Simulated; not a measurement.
# How long does r²SCAN take for In2S?

The system is a crystal of composition In2S. A run at the r²SCAN level (6 atoms, 12×12×12 k mesh) finished in 2.2 min, on 1 thread of an Intel Xeon Platinum 8259CL (Cascade Lake). Every run below took under ten minutes.

Starting cell: 6 atoms, space group R-3m, edges of 11.256 Å, angles of 20.6°, 25.73 Å³ per atom. Relaxation of cell and atoms, run with an electronic-structure code. Settings: plane waves to 420 eV with PAW; a 12×12×12 k mesh; no spin polarisation. PBE took 6.3 min on 1 thread of an Intel Xeon Platinum 8259CL (Cascade Lake). Result: relaxed volume 26.74 Å³/atom, no gap.

Another cell: 6 atoms, space group R-3m, edges of 11.722 Å, angles of 19.7°, 26.74 Å³ per atom. Single point with forces and stress, run with an electronic-structure code. Settings: plane waves to 500 eV with PAW; a 12×12×12 k mesh; no spin polarisation. r²SCAN took 2.2 min on 1 thread of an Intel Xeon Platinum 8259CL (Cascade Lake). Result: no gap, pressure −1.4 GPa, largest force 0.039 eV/Å.

The r²SCAN run was launched with `dft run input.yaml --threads 1 --pin off --max-ram 2560MiB --backend cpu --events-out ev --progress --plain --runs-dir out`.

Each time is the wall time of a single run on a shared host, where other jobs can slow it. The times of the program are those of a development build of December 2026. Results belong to these settings; their convergence is not shown here.
